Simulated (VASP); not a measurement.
W8C8H at 2 levels of theory: results, times and hardware

The system is a slab of composition W8C8H. A run at the r²SCAN-D3(BJ) level (17 atoms, 3×3×1 k mesh) needed 15 min in VASP, with 1 MPI rank on an Intel Xeon 6975P-C (Granite Rapids).

Cell: 17 atoms, edges of 5.764, 5.764 and 17.236 Å, angles of 90°, 90° and 120°. Single point with forces and stress, run with VASP 6.6.1. Settings: plane waves to 520 eV with PAW (C, H, W_sv); a 3×3×1 k mesh; no spin polarisation. PBE took 23 min with 1 MPI rank on an Intel Xeon Platinum 8259CL (Cascade Lake). Result: no gap, largest force 0.139 eV/Å.

Another structure of this composition: 17 atoms, edges of 5.803, 5.803 and 15.251 Å, angles of 90°, 90° and 120°. Single point with forces, stress and fields on a grid, run with VASP 6.6.1. Settings: plane waves to 520 eV with PAW (C, H, W_sv); a 3×3×1 k mesh; no spin polarisation. r²SCAN-D3(BJ) took 15 min with 1 MPI rank on an Intel Xeon 6975P-C (Granite Rapids). Result: no gap, largest force 0.150 eV/Å.

The time of r²SCAN-D3(BJ) includes a first step with PBE, which took 3.6 min.

Each step of the r²SCAN-D3(BJ) run was launched with:
    mpirun -np 1 vasp_std > vasp.out

Each time is the wall time of a single run on a shared host, where other jobs can slow it. The results hold for the settings shown, and need not be converged.
